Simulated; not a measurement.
Timings for CuInSiH3F: HF and r²SCAN

CuInSiH3F has 7 atoms, and is taken here as neutral and with spin multiplicity 1. A run at the r²SCAN-D4/def2-SVP level (104 basis functions) needed 1.3 s, on 2 threads of an Intel Xeon 6975P-C (Granite Rapids). Every run below took under ten seconds.

Neighbour distances: Cu–In 3.01 Å, In–F 2.17 Å, Cu–Si 2.32 Å, Cu–H 1.56 Å. No bond of normal length joins CuInSiHF, H and H, which come within 0.81 Å. Single points, computed with an electronic-structure code. Each run used 2 threads of an Intel Xeon 6975P-C (Granite Rapids).

Method     Basis                     Energy (hartree)  HOMO–LUMO gap (eV)  Wall time  Notes
r²SCAN-D4  def2-SVP (104 functions)  −2221.29978       0.39                1.3 s      no search from other starts; core potential
HF         STO-3G (62 functions)     −7688.42162       –                   4.2 s

No cost ratio is given, since the runs differ in settings.

The r²SCAN-D4/def2-SVP run was launched with:
    dft run input.yaml --threads 2 --pin off --max-ram 4350MiB --events-out events.jsonl --progress --plain --runs-dir runs

Each time is the wall time of a single run on a host shared with other jobs, which makes it rough. The program was a development build of December 2026, and later builds may differ in speed. Unless noted, its times include a search for a lower state from other starts. Results belong to these settings; their convergence is not shown here.
